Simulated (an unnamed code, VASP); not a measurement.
# How long does r²SCAN take for PtGa2Te4?

The system is a crystal of composition PtGa2Te4. A relaxation of cell and atoms at the r²SCAN+rVV10 level (7 atoms, 6×6×6 k mesh) finished in 2.4 min in the unnamed code, on 4 threads of an Arm Neoverse V1.

Starting cell: 7 atoms, space group Immm, edges of 6.719 Å, angles of 129.3°, 79° and 123.9°, 26.95 Å³ per atom. Relaxation of cell and atoms, run with the unnamed code. Settings: plane waves to 500 eV with PAW; a 6×6×6 k mesh; no spin polarisation. r²SCAN+rVV10 took 2.4 min on 4 threads of an Arm Neoverse V1. Result: relaxed volume 28.01 Å³/atom, no gap.

The cell is the same as at the start above. Single point with forces and stress, computed with VASP 6.6.1. Settings: plane waves to 500 eV with PAW (Ga_d, Pt, Te); a 6×6×6 k mesh; no spin polarisation; PBEsol. Result: no gap, pressure 0.0 GPa, largest force 0.006 eV/Å.

The r²SCAN+rVV10 run was launched with `dft run input.yaml --threads 4 --pin off --max-ram 4608MiB --backend cpu --events-out ev --progress --plain --runs-dir out`.

Times are wall-clock times, each measured once on a host shared with other jobs, which makes it rough. The times of the unnamed code are those of a development build of December 2026. Results belong to these settings; their convergence is not shown here.
